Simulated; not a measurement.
# How long does CCSD(T) take for BSiH2O?

BSiH2O has 5 atoms, and is taken here with a charge of −1 and with spin multiplicity 1. A run at the CCSD(T)/def2-TZVPPD level (159 basis functions) needed 14 s, on 2 threads of an Arm Neoverse V2.

Neighbour distances: Si–O 1.55 Å, B–Si 1.88 Å, B–H 1.21 Å. Single points, run with an electronic-structure code. Settings: def2-TZVPPD (159 functions). Each one ran with 2 threads of an Arm Neoverse V2.

| Method | Energy (hartree) | Correlation energy (hartree) | HOMO–LUMO gap (eV) | Wall time | Notes |
| --- | --- | --- | --- | --- | --- |
| PBE-D4 | −390.56158 | – | – | 1.1 s |  |
| r²SCAN-D4 | −390.74075 | – | – | 2.1 s |  |
| B3LYP-D4 | −390.85618 | – | – | 1.6 s |  |
| PBE0-D4 | −390.58054 | – | 3.07 | 1.4 s |  |
| ωB97M-V | −390.76285 | – | – | 5.5 s |  |
| CCSD(T) | −390.17740 | −0.52506 | – | 14 s | 7 frozen orbitals |

On like hardware and at like settings, r²SCAN-D4 took about 1.9 times as long as PBE-D4, ωB97M-V about 5.0 times and CCSD(T) about 12 times. The highest filled level lies above zero in at least one run, where the extra charge is then held only by the finite basis.

The CCSD(T) run was launched with `dft run in.yaml --threads 2 --pin off --events-out ev --progress --plain --max-ram 4352MiB`.

Times are wall-clock times, each measured once on a host shared with other jobs, which makes it rough. The program was a development build of December 2026, and later builds may differ in speed. Unless noted, its times include a search for a lower state from other starts. Results belong to these settings; their convergence is not shown here.
